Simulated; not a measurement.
# CH6OSiZn at 11 levels of theory: results, times and hardware

CH6OSiZn (SMILES [CH3][Zn][SiH2]O) has 10 atoms, and is taken here as neutral and with spin multiplicity 1. A run at the CCSD(T)/def2-TZVPP level (252 basis functions) finished in 3.1 min, on 4 threads of an Arm Neoverse V1. Every run below took under five minutes.

Neighbour distances include: Zn–Si 2.40 Å, Zn–C 1.95 Å, Si–O 1.67 Å, Si–H 1.49 to 1.50 Å. Single points, computed with an electronic-structure code. Each run used 4 threads of an Arm Neoverse V1.

| Method | Basis | Energy (hartree) | Correlation energy (hartree) | HOMO–LUMO gap (eV) | Dipole (D) | Wall time | Notes |
| --- | --- | --- | --- | --- | --- | --- | --- |
| LDA | def2-TZVPP (252 functions) | −2180.92430 | – | 3.62 | – | 1.4 s |  |
| BLYP-D4 | def2-TZVPP (252 functions) | −2185.97806 | – | 3.62 | – | 2.4 s |  |
| B97M-V | def2-TZVPP (252 functions) | −2185.46759 | – | 4.02 | – | 11 s |  |
| r²SCAN-D4 | def2-TZVPP (252 functions) | −2185.81859 | – | 4.17 | 1.69 | 6.0 s | also forces |
| HSE06-D4 | def2-TZVPP (252 functions) | −2185.40693 | – | 4.74 | – | 4.2 s |  |
| PBE0-D4 | def2-TZVPP (252 functions) | −2185.42180 | – | 5.49 | – | 3.7 s |  |
| ωB97X-V | def2-TZVPP (252 functions) | −2185.66763 | – | 9.50 | – | 9.5 s |  |
| B2PLYP | def2-TZVPP (252 functions) | −2185.43061 | – | – | – | 6.5 s | 16 frozen orbitals |
| MP2 | def2-QZVPP (464 functions) | −2184.24167 | −1.13822 | – | – | 23 s | 16 frozen orbitals |
| RPA@PBE | def2-TZVPP (252 functions) | −2184.53951 | −1.56772 | – | – | 6.0 s | 16 frozen orbitals |
| CCSD(T) | def2-TZVPP (252 functions) | −2184.13052 | −1.08322 | – | – | 3.1 min | 16 frozen orbitals |

At the same numerical settings on the same kind of machine, B2PLYP/def2-TZVPP took about 4.5 times as long as LDA/def2-TZVPP, RPA@PBE/def2-TZVPP about 4.2 times and CCSD(T)/def2-TZVPP about 130 times. No ratio to LDA/def2-TZVPP is drawn for r²SCAN-D4/def2-TZVPP or MP2/def2-QZVPP, since the runs differ in settings.

The CCSD(T)/def2-TZVPP run was launched with `dft run in.yaml --threads 4 --pin off --events-out ev --progress --plain --max-ram 10444MiB`.

Times are wall-clock times, each measured once on a shared host, where other jobs can slow it. The times of the program are those of a development build of December 2026. Unless noted, its times include a search for a lower state from other starts. The results hold for the settings shown, and need not be converged.
